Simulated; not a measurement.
# CH2FInO at 2 levels of theory: results, times and hardware

CH2FInO has 6 atoms, and is taken here as neutral and with spin multiplicity 1. A run at the CCSD(T)/def2-TZVP level (155 basis functions) finished in 37 s, on 1 thread of an Intel Xeon 6975P-C (Granite Rapids). Every run below took under a minute.

Neighbour distances: In–F 2.04 Å, C–O 1.21 Å, C–H 1.11 to 1.12 Å. No bond of normal length joins CH2O and InF, which come within 1.99 Å. Single points, computed with an electronic-structure code. Settings: core potential. Each run used 1 thread of an Intel Xeon 6975P-C (Granite Rapids).

| Method | Basis | Energy (hartree) | Correlation energy (hartree) | HOMO–LUMO gap (eV) | Dipole (D) | Wall time | Notes |
| --- | --- | --- | --- | --- | --- | --- | --- |
| PBE0 | def2-TZVPD (191 functions) | −404.42342 | – | 5.24 | 1.69 | 5.7 s | also forces |
| CCSD(T) | def2-TZVP (155 functions) | −403.63213 | −0.94990 | – | – | 37 s | 7 frozen orbitals |

No ratio is drawn from the two times, since the runs differ in settings.

The CCSD(T)/def2-TZVP run was launched with `dft run input.yaml --threads 1 --pin off --max-ram 2610MiB --events-out events.jsonl --progress --plain --runs-dir runs`.

Times are wall-clock times, each measured once on a host shared with other jobs, which makes it rough. The program was a development build of December 2026, and later builds may differ in speed. Unless noted, its times include a search for a lower state from other starts. The results hold for the settings shown, and need not be converged.
